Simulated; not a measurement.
# The cost of calculations on InSn3

InSn3 has 4 atoms, and is taken here with a charge of +1 and with spin multiplicity 3, which need not be its ground state. A run at the PBE0-D4/def2-TZVP level (200 basis functions) finished in 24 s, on 4 threads of an Arm Neoverse V2.

Neighbour distances: Sn–Sn 2.80 to 3.22 Å, In–Sn 2.99 Å. Single points, computed with an electronic-structure code. Settings: def2-TZVP (200 functions); unrestricted; no search from other starts; core potential. Hardware for each run: 4 threads of an Arm Neoverse V2.
- PBE-D4 (started from an earlier run): 13 s; energy −832.91670 hartree
- r²SCAN-D4 (started from an earlier run): 32 s; energy −833.20767 hartree
- PBE0-D4: 24 s; energy −832.92307 hartree

No ratio to PBE-D4 is drawn for r²SCAN-D4 or PBE0-D4, because of different settings or a start from an earlier run.

The PBE0-D4 run was launched with `dft run in.yaml --threads 4 --pin off --events-out ev --progress --plain --max-ram 4787MiB`.

Times are wall-clock times, each measured once on a host shared with other jobs, which makes it rough. The program was a development build of December 2026, and later builds may differ in speed. Results belong to these settings; their convergence is not shown here.
